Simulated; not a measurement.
# The cost of calculations on Be5O6

Be5O6 has 11 atoms, and is taken here as neutral and with spin multiplicity 1. A run at the CCSD(T)/def2-SVP level (129 basis functions) needed 45 s, on 4 threads of an Arm Neoverse V2, building on an earlier run. Every run below took under a minute.

Neighbour distances: O–O 1.47 Å, Be–O 1.46 to 1.87 Å, Be–Be 2.05 to 2.30 Å. Single points, run with an electronic-structure code. Settings: no search from other starts; started from an earlier run. Hardware for each run: 4 threads of an Arm Neoverse V2.

| Method | Basis | Energy (hartree) | Correlation energy (hartree) | HOMO–LUMO gap (eV) | Dipole (D) | Wall time | Notes |
| --- | --- | --- | --- | --- | --- | --- | --- |
| PBE-D4 | def2-TZVP (281 functions) | −525.17459 | – | 3.36 | 3.00 | 4.8 s | also forces |
| r²SCAN-D4 | def2-TZVP (281 functions) | −525.53217 | – | 4.00 | – | 7.5 s |  |
| B3LYP-D4 | def2-TZVP (281 functions) | −525.83061 | – | 5.33 | – | 6.5 s |  |
| PBE0-D4 | def2-TZVP (281 functions) | −525.17856 | – | 5.92 | – | 6.5 s |  |
| ωB97X-V | def2-TZVP (281 functions) | −525.60886 | – | 10.23 | – | 14 s |  |
| CCSD(T) | def2-SVP (129 functions) | −523.65195 | −1.29910 | – | – | 45 s | 6 frozen orbitals |

No ratio to PBE-D4/def2-TZVP is drawn for the higher levels, since the runs differ in settings.

The CCSD(T)/def2-SVP run was launched with `dft run in.yaml --threads 4 --pin off --events-out ev --progress --plain --max-ram 4787MiB`.

Times are wall-clock times, each measured once on a shared host, where other jobs can slow it. The times of the program are those of a development build of December 2026. The results hold for the settings shown, and need not be converged.
